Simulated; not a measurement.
# C2H4F3InO at 11 levels of theory: results, times and hardware

C2H4F3InO (SMILES FC(F)(F)C[O][InH2]) has 11 atoms, and is taken here as neutral and with spin multiplicity 1. A run at the CCSD(T)/def2-SVP level (130 basis functions) needed 38 s, on 4 threads of an Arm Neoverse V1. Every run below took under a minute.

Neighbour distances include: In–O 2.02 Å, C–F 1.33 to 1.36 Å, C–O 1.38 Å, C–C 1.52 Å. Single points, computed with an electronic-structure code. Settings: core potential. Each run used 4 threads of an Arm Neoverse V1.

| Method | Basis | Energy (hartree) | Correlation energy (hartree) | HOMO–LUMO gap (eV) | Dipole (D) | Wall time | Notes |
| --- | --- | --- | --- | --- | --- | --- | --- |
| LDA | def2-TZVPP (292 functions) | −640.24673 | – | 3.96 | – | 2.2 s |  |
| BLYP-D4 | def2-TZVPP (292 functions) | −643.60840 | – | 3.98 | – | 4.7 s |  |
| B97M-V | def2-TZVPP (292 functions) | −643.58387 | – | 4.47 | – | 16 s |  |
| r²SCAN-D4 | def2-TZVPP (292 functions) | −643.57909 | – | 4.64 | 2.29 | 9.5 s | also forces |
| CAM-B3LYP-D4 | def2-TZVPP (292 functions) | −643.56536 | – | 8.52 | – | 7.5 s |  |
| HSE06-D4 | def2-TZVPP (292 functions) | −643.23458 | – | 5.51 | – | 7.0 s |  |
| PBE0-D4 | def2-TZVPP (292 functions) | −643.25597 | – | 6.28 | – | 6.5 s |  |
| B2PLYP | def2-TZVPP (292 functions) | −643.21486 | – | – | – | 13 s | 10 frozen orbitals |
| MP2 | def2-TZVPP (292 functions) | −642.24780 | −1.59540 | – | – | 8.5 s | 10 frozen orbitals |
| RPA@PBE | def2-TZVPP (292 functions) | −642.95948 | −2.41202 | – | – | 14 s | 10 frozen orbitals |
| CCSD(T) | def2-SVP (130 functions) | −641.24636 | −1.15659 | – | – | 38 s | 10 frozen orbitals |

On like hardware and at like settings, B2PLYP/def2-TZVPP took about 5.9 times as long as LDA/def2-TZVPP, MP2/def2-TZVPP about 3.9 times and RPA@PBE/def2-TZVPP about 6.3 times. No ratio to LDA/def2-TZVPP is drawn for r²SCAN-D4/def2-TZVPP or CCSD(T)/def2-SVP, since the runs differ in settings.

The CCSD(T)/def2-SVP run was launched with `dft run in.yaml --threads 4 --pin off --events-out ev --progress --plain --max-ram 11315MiB`.

Times are wall-clock times, each measured once on a shared host, where other jobs can slow it. The times of the program are those of a development build of December 2026. Unless noted, its times include a search for a lower state from other starts. The results hold for the settings shown, and need not be converged.
